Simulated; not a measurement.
What r²SCAN and CCSD(T) cost for C3H3BrN2

C3H3BrN2 (SMILES Brc1c[nH]cn1) has 9 atoms, and is taken here as neutral and with spin multiplicity 1. A run at the CCSD(T)/def2-SVP level (117 basis functions) needed 28 s, on 2 threads of an Arm Neoverse V1. Every run below took under a minute.

Neighbour distances include: C–Br 1.88 Å, C–N 1.33 to 1.38 Å, C–C 1.39 Å, N–H 1.02 Å. Single points, run with an electronic-structure code. Hardware for each run: 2 threads of an Arm Neoverse V1.

Method   Basis                       Energy (hartree)  Correlation energy (hartree)  Wall time  Notes
MP2      def2-TZVPP (245 functions)  −2797.88000       −1.15324                      10 s       14 frozen orbitals
CCSD(T)  def2-SVP (117 functions)    −2797.16229       −1.00460                      28 s       14 frozen orbitals

No ratio is drawn from the two times, since the runs differ in settings.

Another geometry was used too. Neighbour distances include: C–Br 1.87 Å, C–N 1.30 to 1.37 Å, C–C 1.37 Å, N–H 1.01 Å. Single point, run with an electronic-structure code. Settings: def2-SVP (117 functions); no search from other starts. r²SCAN-D4 took 3.3 s on 2 threads of an Arm Neoverse V1. Result: energy −2799.16422 hartree, HOMO–LUMO gap 5.33 eV.

The CCSD(T)/def2-SVP run was launched with:
    dft run input.yaml --threads 2 --pin off --max-ram 5220MiB --events-out events.jsonl --progress --plain --runs-dir runs

Each time is the wall time of a single run on a shared host, where other jobs can slow it. The times of the program are those of a development build of December 2026. Unless noted, its times include a search for a lower state from other starts. The results hold for the settings shown, and need not be converged.
